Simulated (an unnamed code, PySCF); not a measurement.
# The cost of calculations on InN2H4Cl

InN2H4Cl has 8 atoms, and is taken here with a charge of +1 and with spin multiplicity 2. A run at the MP2/def2-TZVPP level (210 basis functions) took 3.5 min in PySCF, on 1 thread of an Arm Neoverse V1.

Neighbour distances: In–Cl 2.36 Å, In–N 2.02 Å, N–H 1.02 Å. Single point, computed with the unnamed code. Settings: def2-TZVPD (212 functions); unrestricted; core potential; PBE0. Result: energy −761.75919 hartree.

Another geometry was used too. Neighbour distances: In–Cl 2.34 Å, In–N 2.01 Å, N–H 1.01 Å. Single point, run with PySCF 2.14.0. Settings: def2-TZVPP (210 functions); unrestricted; core potential. MP2 (11 frozen orbitals) took 3.5 min on 1 thread of an Arm Neoverse V1. Result: energy −760.60663 hartree, correlation energy −0.86982 hartree.

⟨S²⟩ of the unrestricted determinant reaches 0.96, against 0.75 for a pure spin state.

The MP2/def2-TZVPP run was launched with `OMP_NUM_THREADS=1 python input.py`.

Times are wall-clock times, each measured once on a shared host, where other jobs can slow it. The unnamed code was a development build of December 2026. The results hold for the settings shown, and need not be converged.
